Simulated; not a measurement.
# The cost of calculations on BaF2

The system is a periodic cell of composition BaF2. A run at the HSE06 level (192 atoms, 1×1×1 shifted k mesh) took 9.7 min, on one NVIDIA GB300 GPU and 8 threads of an Arm Neoverse V2. Every run below took under ten minutes.

Cell: 192 atoms, space group Fm-3m, edges of 17.360 Å, angles of 60°, 19.27 Å³ per atom. Single points with forces, populations and analysis of states, computed with an electronic-structure code. Settings: no spin polarisation. Each run used one NVIDIA GB300 GPU and 8 threads of an Arm Neoverse V2.

| Method | Basis | k mesh | Gap (eV) | Wall time | Notes |
| --- | --- | --- | --- | --- | --- |
| PBEsol | PAW, 420 eV | 1×1×1 | 6.83 | 14 s | also stress |
| r²SCAN | PAW, 500 eV | 1×1×1 | 7.53 | 21 s |  |
| HSE06 | PAW, 420 eV | 1×1×1 shifted | 8.99 | 9.7 min | symmetry off |

No ratio to PBEsol is drawn for r²SCAN or HSE06, since the runs differ in settings.

Each time is the wall time of a single run on a host shared with other jobs, which makes it rough. Other jobs may have used the GPU too. The program was a development build of December 2026, and later builds may differ in speed. Gaps are read on the k mesh, which can miss the band edges. The results hold for the settings shown, and need not be converged.
